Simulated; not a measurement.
# Timings for C4H2ClFSe: r²SCAN, CCSD(T) and more

C4H2ClFSe (SMILES Fc1c[se]c(Cl)c1) has 9 atoms, and is taken here as neutral and with spin multiplicity 1. A run at the CCSD(T)/def2-SVP level (130 basis functions) finished in 89 s, on 2 threads of an Intel Xeon at 2.5 GHz (Skylake/Cascade Lake).

Neighbour distances include: C–Se 1.88 to 1.89 Å, C–Cl 1.72 Å, C–F 1.34 Å, C–C 1.36 to 1.43 Å. Single points, computed with an electronic-structure code. Each run used 2 threads of an Intel Xeon at 2.5 GHz (Skylake/Cascade Lake).

| Method | Basis | Energy (hartree) | Correlation energy (hartree) | Wall time | Notes |
| --- | --- | --- | --- | --- | --- |
| MP2 | def2-TZVPP (273 functions) | −3112.81550 | −1.33447 | 48 s | 19 frozen orbitals |
| CCSD(T) | def2-SVP (130 functions) | −3111.86113 | −1.13577 | 89 s | 19 frozen orbitals |

No ratio is drawn from the two times, since the runs differ in settings.

Another geometry was used too. Neighbour distances include: C–Se 1.85 to 1.87 Å, C–Cl 1.71 Å, C–F 1.34 Å, C–C 1.36 to 1.42 Å. Single point, computed with an electronic-structure code. Settings: def2-SVP (130 functions); no search from other starts. r²SCAN-D4 took 7.2 s on 2 threads of an Intel Xeon at 2.5 GHz (Skylake/Cascade Lake). Result: energy −3114.40234 hartree, HOMO–LUMO gap 4.21 eV.

The CCSD(T)/def2-SVP run was launched with `dft run input.yaml --threads 2 --pin off --max-ram 5220MiB --events-out events.jsonl --progress --plain --runs-dir runs`.

Each time is the wall time of a single run on a host shared with other jobs, which makes it rough. The times of the program are those of a development build of December 2026. Unless noted, its times include a search for a lower state from other starts. Results belong to these settings; their convergence is not shown here.
